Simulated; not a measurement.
# The cost of calculations on CuInSiH3F

CuInSiH3F has 7 atoms, and is taken here as neutral and with spin multiplicity 1. A run at the CCSD(T)/def2-SVP level (104 basis functions) finished in 9.3 s, on 2 threads of an Intel Xeon 6975P-C (Granite Rapids). Every run below took under ten seconds.

Neighbour distances include: Cu–In 2.83 Å, In–Si 2.53 Å, Cu–Si 2.27 Å, Si–F 1.65 Å. Single points, computed with an electronic-structure code. Settings: core potential. Hardware for each run: 2 threads of an Intel Xeon 6975P-C (Granite Rapids).
- MP2 (def2-TZVPP, 229 functions; 15 frozen orbitals): 5.7 s; energy −2219.87271 hartree, correlation energy −1.54850 hartree
- CCSD(T) (def2-SVP, 104 functions; 15 frozen orbitals): 9.3 s; energy −2218.64858 hartree, correlation energy −0.79672 hartree

No ratio is drawn from the two times, since the runs differ in settings.

The CCSD(T)/def2-SVP run was launched with `dft run input.yaml --threads 2 --pin off --max-ram 4350MiB --events-out events.jsonl --progress --plain --runs-dir runs`.

Each time is the wall time of a single run on a host shared with other jobs, which makes it rough. The program was a development build of December 2026, and later builds may differ in speed. Unless noted, its times include a search for a lower state from other starts. The results hold for the settings shown, and need not be converged.
